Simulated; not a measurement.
# The cost of calculations on C3H13AlO4Ti

C3H13AlO4Ti has 22 atoms, and is taken here as neutral and with spin multiplicity 1. A run at the CCSD(T)/def2-TZVPP level finished in 51 s, on one NVIDIA H100 GPU and 4 threads of an AMD EPYC 7R13 (Zen 3). Every run below took under a minute.

Neighbour distances include: Ti–Al 3.38 Å, Ti–O 1.77 to 1.82 Å, Al–O 1.89 Å, Al–C 1.96 to 2.13 Å. The geometry comes from a search for a transition state. Single points, computed with an electronic-structure code. Settings: def2-TZVPP. Each run used one NVIDIA H100 GPU and 4 threads of an AMD EPYC 7R13 (Zen 3).

| Method | Energy (hartree) | Dipole (D) | Wall time | Notes |
| --- | --- | --- | --- | --- |
| PBE-D4 | −1514.57092 | 2.44 | 2.3 s | also forces |
| r²SCAN-D4 | −1515.13279 | 2.50 | 2.7 s | also forces |
| B3LYP-D4 | −1515.47007 | 2.56 | 2.4 s | also forces |
| PBE0-D4 | −1514.60755 | 2.56 | 2.5 s | also forces |
| ωB97M-V | −1515.13236 | 2.73 | 3.8 s | also forces |
| B2PLYP | −1514.79561 | – | 3.4 s |  |
| MP2 | −1513.41179 | – | 2.1 s |  |
| CCSD(T) | −1513.54873 | – | 51 s |  |

No ratio to PBE-D4 is drawn for the higher levels, because of different settings or a GPU on a shared host.

Each time is the wall time of a single run on a host shared with other jobs, which makes it rough. Other jobs may have used the GPU too. The times of the program are those of a development build of December 2026. Unless noted, its times include a search for a lower state from other starts. The results hold for the settings shown, and need not be converged.
